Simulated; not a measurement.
# How long does MP2 take for In3Ga2?

In3Ga2 has 5 atoms, and is taken here as neutral and with spin multiplicity 2. A run at the MP2/def2-TZVP level (246 basis functions) needed 35 s, on 4 threads of an Arm Neoverse V1, building on an earlier run. Every run below took under five minutes.

Neighbour distances: In–In 3.54 Å, In–Ga 2.63 to 2.73 Å. Single points, run with an electronic-structure code. Settings: def2-TZVP (246 functions); unrestricted; no search from other starts; core potential; started from an earlier run. Hardware for each run: 4 threads of an Arm Neoverse V1.

| Method | Energy (hartree) | Correlation energy (hartree) | Dipole (D) | Wall time | Notes |
| --- | --- | --- | --- | --- | --- |
| PBE-D4 | −4419.66773 | – | 1.39 | 12 s | also forces |
| r²SCAN-D4 | −4420.40137 | – | – | 29 s |  |
| HSE06-D4 | −4419.71094 | – | – | 23 s |  |
| PBE0-D4 | −4419.71259 | – | – | 28 s |  |
| r²SCANh-D4 | −4420.33431 | – | – | 68 s |  |
| MP2 | −4415.44079 | −1.26923 | – | 35 s | 30 frozen orbitals |

No ratio to PBE-D4 is drawn for the higher levels, since the runs differ in settings. ⟨S²⟩ of the unrestricted determinant reaches 1.87, against 0.75 for a pure spin state.

The MP2 run was launched with `dft run in.yaml --threads 4 --pin off --events-out ev --progress --plain --max-ram 4787MiB`.

Each time is the wall time of a single run on a host shared with other jobs, which makes it rough. The times of the program are those of a development build of December 2026. Results belong to these settings; their convergence is not shown here.
